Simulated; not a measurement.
# The cost of calculations on Al32P31H

The system is a supercell of composition Al32P31H with a charge of +2 per cell. A run at the HSE06 level (64 atoms, 1×1×1 shifted k mesh) took 2.5 min, on 7 threads of an Arm Neoverse V2.

Cell: 64 atoms, edges of 10.940 Å, angles of 90°, 20.46 Å³ per atom. Single points with forces, populations and analysis of states, run with an electronic-structure code. Settings: plane waves to 420 eV with PAW; a 1×1×1 shifted k mesh; no spin polarisation; symmetry off.
- LDA: 5.1 s on one NVIDIA H100 GPU and 2 threads of an AMD EPYC 7R13 (Zen 3); gap 1.73 eV, largest force 0.086 eV/Å
- PBE: 5.3 s on one NVIDIA H100 GPU and 2 threads of an AMD EPYC 7R13 (Zen 3); gap 1.84 eV, largest force 0.036 eV/Å
- HSE06: 2.5 min on 7 threads of an Arm Neoverse V2; gap 2.56 eV, largest force 0.092 eV/Å
- PBE0: 30 s on one NVIDIA H100 GPU and 2 threads of an AMD EPYC 7R13 (Zen 3); gap 3.26 eV, largest force 0.105 eV/Å

No ratio to PBE is drawn for HSE06 or PBE0, because of different hardware or a GPU on a shared host. The gap is 0.72 eV wider with HSE06 than with PBE.

The HSE06 run was launched with `dft run in.yaml --threads 7 --pin off --max-ram 13300MiB --runs-dir r --events-out ev --progress --plain`.

Times are wall-clock times, each measured once on a host shared with other jobs, which makes it rough. Other jobs may have used the GPU too. The program was a development build of December 2026, and later builds may differ in speed. Gaps lie between the cell's highest filled and lowest empty level on the k mesh. Results belong to these settings; their convergence is not shown here.
